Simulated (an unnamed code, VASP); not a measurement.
Timings for Al16SiN15: PBE, HSE06 and more

The system is a supercell of composition Al16SiN15 with a charge of −1 per cell. A run at the HSE06 level (32 atoms, 1×1×1 shifted k mesh) finished in 9.5 s in the unnamed code, on 8 threads of an Intel Xeon Platinum 8488C (Sapphire Rapids), building on an earlier run.

Cell: 32 atoms, edges of 6.260, 6.260 and 10.035 Å, angles of 90°, 90° and 120°, 10.64 Å³ per atom. Single points with forces, run with the unnamed code. Settings: a 1×1×1 shifted k mesh; no spin polarisation. Each run used 8 threads of an Intel Xeon Platinum 8488C (Sapphire Rapids).

Method  Basis                         Gap (eV)  Largest force (eV/Å)  Wall time  Notes
PBE     PAW (an earlier set), 550 eV  2.67      0.021                 1.8 s
r²SCAN  PAW (an earlier set), 500 eV  3.13      0.122                 2.9 s
HSE06   PAW (an earlier set), 420 eV  3.79      0.103                 9.5 s      started from an earlier run; also populations and analysis of states

No ratio to PBE is drawn for r²SCAN or HSE06, since the runs differ in settings. At one k point in this cell, the results of HSE06 may be off.

The cell is the same as above. Single points with forces and stress, computed with VASP 6.6.1. Settings: a 1×1×1 shifted k mesh; no spin polarisation.

Method  Basis                    Largest force (eV/Å)  Hardware                                               Notes
PBE     PAW (Al, N, Si), 520 eV  0.283                 1 MPI rank, Intel Xeon Platinum 8259CL (Cascade Lake)
r²SCAN  PAW (Al, N, Si), 580 eV  0.128                 1 MPI rank, AMD EPYC (Zen 5)                           symmetry off
HSE06   PAW (Al, N, Si), 520 eV  0.120                 1 MPI rank, Intel Xeon Platinum 8259CL (Cascade Lake)  PRECFOCK = Fast; symmetry off

The HSE06 (unnamed code) run was launched with:
    dft run input.yaml --threads 8 --pin off --max-ram 19783MiB --backend cpu --events-out ev --progress --plain --runs-dir out

Each time is the wall time of a single run on a shared host, where other jobs can slow it. The times of the unnamed code are those of a development build of December 2026. Gaps lie between the cell's highest filled and lowest empty level on the k mesh. The 1×1×1 mesh is coarse, and a denser one would cost more. Results belong to these settings; their convergence is not shown here.
